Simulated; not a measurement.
# What MP2 and CCSD(T) cost for C4H9BO

C4H9BO (SMILES OC1BCCC1) has 15 atoms, and is taken here as neutral and with spin multiplicity 1. A run at the CCSD(T)/def2-SVP level (129 basis functions) finished in 27 s, on 2 threads of an Intel Xeon at 2.7 GHz. Every run below took under a minute.

Neighbour distances include: C–O 1.41 Å, C–C 1.54 to 1.55 Å, B–C 1.56 to 1.57 Å, O–H 0.97 Å. Single points, computed with an electronic-structure code. Each run used 2 threads of an Intel Xeon at 2.7 GHz.

| Method | Basis | Energy (hartree) | Correlation energy (hartree) | Wall time | Notes |
| --- | --- | --- | --- | --- | --- |
| MP2 | def2-TZVPP (312 functions) | −257.35189 | −1.02165 | 17 s | 6 frozen orbitals |
| CCSD(T) | def2-SVP (129 functions) | −256.96204 | −0.91866 | 27 s | 6 frozen orbitals |

No cost ratio is given, since the runs differ in settings.

The CCSD(T)/def2-SVP run was launched with `dft run input.yaml --threads 2 --pin off --max-ram 5220MiB --events-out events.jsonl --progress --plain --runs-dir runs`.

Times are wall-clock times, each measured once on a host shared with other jobs, which makes it rough. The times of the program are those of a development build of December 2026. Unless noted, its times include a search for a lower state from other starts. The results hold for the settings shown, and need not be converged.
